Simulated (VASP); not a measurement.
# Hf5S3: results and run times by method

The system is a crystal of composition Hf5S3. A run at the r²SCAN level (8 atoms, 10×10×4 k mesh) took 20 min in VASP, with 1 MPI rank on an AMD EPYC (Zen 5).

Cell: 8 atoms, space group P4/mmm, edges of 3.192, 3.192 and 14.258 Å, angles of 90°, 18.16 Å³ per atom. Single points with forces and stress, run with VASP 6.6.1. Settings: a 10×10×4 k mesh; no spin polarisation.

| Method | Basis | Gap (eV) | Pressure (GPa) | Largest force (eV/Å) | Wall time | Hardware | Notes |
| --- | --- | --- | --- | --- | --- | --- | --- |
| PBE | PAW (Hf_pv, S), 520 eV | none | −0.8 | 0.023 | 12 min | 1 MPI rank, Intel Xeon Platinum 8481C (Sapphire Rapids) |  |
| r²SCAN | PAW (Hf_pv, S), 550 eV | none | −2.2 | 0.092 | 20 min | 1 MPI rank, AMD EPYC (Zen 5) | also fields on a grid |

No ratio is drawn from the two times, since the runs differ in hardware and settings. The time of r²SCAN includes a first step with PBE, which took 6.5 min.

Each step of the r²SCAN run was launched with `mpirun -np 1 vasp_std > vasp.out`.

Times are wall-clock times, each measured once on a shared host, where other jobs can slow it. Results belong to these settings; their convergence is not shown here.
